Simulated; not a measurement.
CH8OSiSn at 8 levels of theory: results, times and hardware

CH8OSiSn (SMILES CO[SiH2][SnH3]) has 12 atoms, and is taken here as neutral and with spin multiplicity 1. A run at the CCSD(T)/def2-TZVPP level (266 basis functions) took 3.4 min, on 4 threads of an Arm Neoverse V2. Every run below took under five minutes.

Neighbour distances include: Sn–Si 2.58 Å, Si–O 1.65 Å, C–O 1.41 Å, Sn–H 1.71 Å. Single points, run with an electronic-structure code. Settings: core potential. Hardware for each run: 4 threads of an Arm Neoverse V2.

Method     Basis                       Energy (hartree)  Correlation energy (hartree)  HOMO–LUMO gap (eV)  Dipole (D)  Wall time  Notes
PBE-D4     def2-TZVPP (266 functions)  −621.70177        –                             5.05                1.06        2.4 s      also forces
r²SCAN-D4  def2-TZVPP (266 functions)  −621.98842        –                             5.60                1.08        4.6 s      also forces
PBE0-D4    def2-TZVPP (266 functions)  −621.75324        –                             7.04                –           2.9 s
ωB97M-V    def2-TZVPP (266 functions)  −621.86368        –                             10.77               1.08        11 s       also forces
ωB97X-V    def2-TZVPP (266 functions)  −621.89904        –                             11.22               –           8.0 s
B2PLYP     def2-TZVPP (266 functions)  −621.57287        –                             –                   –           5.5 s      11 frozen orbitals
MP2        def2-QZVPP (506 functions)  −620.88683        −1.12858                      –                   –           19 s       11 frozen orbitals
CCSD(T)    def2-TZVPP (266 functions)  −620.69015        −0.94869                      –                   –           3.4 min    11 frozen orbitals

With matching settings and hardware, r²SCAN-D4/def2-TZVPP took about 1.9 times as long as PBE-D4/def2-TZVPP, and ωB97M-V/def2-TZVPP about 4.6 times. No ratio to PBE-D4/def2-TZVPP is drawn for the other higher levels, since the runs differ in settings.

The CCSD(T)/def2-TZVPP run was launched with:
    dft run in.yaml --threads 4 --pin off --events-out ev --progress --plain --max-ram 10444MiB

Each time is the wall time of a single run on a shared host, where other jobs can slow it. The program was a development build of December 2026, and later builds may differ in speed. Unless noted, its times include a search for a lower state from other starts. Results belong to these settings; their convergence is not shown here.
